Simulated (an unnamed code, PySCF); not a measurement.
# C4H7BN2: results and run times by method

C4H7BN2 (SMILES C#CB1NCCN1) has 14 atoms, and is taken here as neutral and with spin multiplicity 1. A run at the CCSD(T)/def2-SVP level (133 basis functions) needed 17 s in the unnamed code, on 4 threads of an Arm Neoverse V1.

Neighbour distances include: C–N 1.46 Å, C–C 1.22 to 1.55 Å, B–N 1.42 Å, B–C 1.54 Å. Single points, run with the unnamed code. Hardware for each run: 4 threads of an Arm Neoverse V1.
- MP2 (def2-TZVPP, 315 functions; 7 frozen orbitals): 6.6 s; energy −290.40546 hartree, correlation energy −1.14151 hartree
- CCSD(T) (def2-SVP, 133 functions; 7 frozen orbitals): 17 s; energy −289.96339 hartree, correlation energy −1.02247 hartree

No cost ratio is given, since the runs differ in settings.

Another geometry was used too. Neighbour distances include: C–N 1.45 Å, C–C 1.20 to 1.54 Å, B–N 1.41 Å, B–C 1.52 Å. TDDFT calculation with polarisability, computed with PySCF 2.14.0 (with in-house routines). Settings: def2-SVPD (196 functions); density fitting; B3LYP (8 singlets and 3 triplets). Result: lowest singlet excitation 5.08 eV, HOMO–LUMO gap 5.78 eV.

Neighbour distances include: C–N 1.45 Å, C–C 1.20 to 1.54 Å, B–N 1.41 Å, B–C 1.52 Å. Single point, run with the unnamed code. Settings: def2-SVP (133 functions); no search from other starts. r²SCAN-D4 took 1.6 s on 4 threads of an Arm Neoverse V1. Result: energy −290.61710 hartree.

The CCSD(T)/def2-SVP run was launched with `dft run input.yaml --threads 4 --pin off --max-ram 7830MiB --events-out events.jsonl --progress --plain --runs-dir runs`.

Each time is the wall time of a single run on a shared host, where other jobs can slow it. The unnamed code was a development build of December 2026, and later builds may differ in speed. Unless noted, its times include a search for a lower state from other starts. Results belong to these settings; their convergence is not shown here.
